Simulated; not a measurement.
# CH3AlZn: results and run times by method

CH3AlZn (SMILES [Al][CH2][ZnH]) has 6 atoms, and is taken here as neutral and with spin multiplicity 1. A run at the CCSD(T)/def2-TZVP level (134 basis functions) finished in 19 s, on 1 thread of an Arm Neoverse V1. Every run below took under a minute.

Neighbour distances: Zn–C 1.94 Å, Al–C 1.96 Å, Zn–H 1.55 Å, C–H 1.11 Å. Single points, computed with an electronic-structure code. Each run used 1 thread of an Arm Neoverse V1.
- PBE0 (def2-TZVPD, 158 functions; also forces): 8.4 s; energy −2061.29473 hartree, HOMO–LUMO gap 4.16 eV, dipole 0.96 D
- CCSD(T) (def2-TZVP, 134 functions; 11 frozen orbitals): 19 s; energy −2060.18089 hartree, correlation energy −0.87778 hartree

No cost ratio is given, since the runs differ in settings.

The CCSD(T)/def2-TZVP run was launched with `dft run input.yaml --threads 1 --pin off --max-ram 2610MiB --events-out events.jsonl --progress --plain --runs-dir runs`.

Each time is the wall time of a single run on a shared host, where other jobs can slow it. The program was a development build of December 2026, and later builds may differ in speed. Unless noted, its times include a search for a lower state from other starts. The results hold for the settings shown, and need not be converged.
